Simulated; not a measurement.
The cost of calculations on C2H6F2S2Si

C2H6F2S2Si (SMILES CS[Si](F)(F)SC) has 13 atoms, and is taken here as neutral and with spin multiplicity 1. A run at the CCSD(T)/def2-SVP level (140 basis functions) took 22 s, on 4 threads of an AMD EPYC 7R43 (Zen 3). Every run below took under a minute.

Neighbour distances: Si–S 2.09 to 2.10 Å, Si–F 1.59 Å, C–S 1.82 Å, C–H 1.09 Å. Single points, run with an electronic-structure code. Hardware for each run: 4 threads of an AMD EPYC 7R43 (Zen 3).

Method     Basis                       Energy (hartree)  Correlation energy (hartree)  HOMO–LUMO gap (eV)  Dipole (D)  Wall time  Notes
LDA        def2-TZVPP (334 functions)  −1359.83466       –                             5.12                –           2.8 s
BLYP-D4    def2-TZVPP (334 functions)  −1365.70403       –                             5.19                –           3.7 s
B97M-V     def2-TZVPP (334 functions)  −1365.40488       –                             5.83                –           14 s
r²SCAN-D4  def2-TZVPP (334 functions)  −1365.54517       –                             5.77                2.49        9.0 s      also forces
HSE06-D4   def2-TZVPP (334 functions)  −1365.03862       –                             6.63                –           8.5 s
LC-ωPBE    def2-TZVPP (334 functions)  −1365.27082       –                             12.43               –           5.5 s
PBE0-D4    def2-TZVPP (334 functions)  −1365.07340       –                             7.41                –           8.0 s
PBE-QIDH   def2-TZVPP (334 functions)  −1364.77699       –                             –                   –           13 s       19 frozen orbitals
MP2        def2-TZVPP (334 functions)  −1363.77725       −1.31271                      –                   –           9.0 s      19 frozen orbitals
RPA@PBE    def2-TZVPP (334 functions)  −1364.48297       −2.10785                      –                   –           12 s       19 frozen orbitals
CCSD(T)    def2-SVP (140 functions)    −1362.81433       −1.09333                      –                   –           22 s       19 frozen orbitals

With matching settings and hardware, PBE-QIDH/def2-TZVPP took about 4.5 times as long as LDA/def2-TZVPP, MP2/def2-TZVPP about 3.2 times and RPA@PBE/def2-TZVPP about 4.3 times. No ratio to LDA/def2-TZVPP is drawn for r²SCAN-D4/def2-TZVPP or CCSD(T)/def2-SVP, since the runs differ in settings.

The CCSD(T)/def2-SVP run was launched with:
    dft run in.yaml --threads 4 --pin off --events-out ev --progress --plain --max-ram 11315MiB

Times are wall-clock times, each measured once on a shared host, where other jobs can slow it. The program was a development build of December 2026, and later builds may differ in speed. Unless noted, its times include a search for a lower state from other starts. Results belong to these settings; their convergence is not shown here.
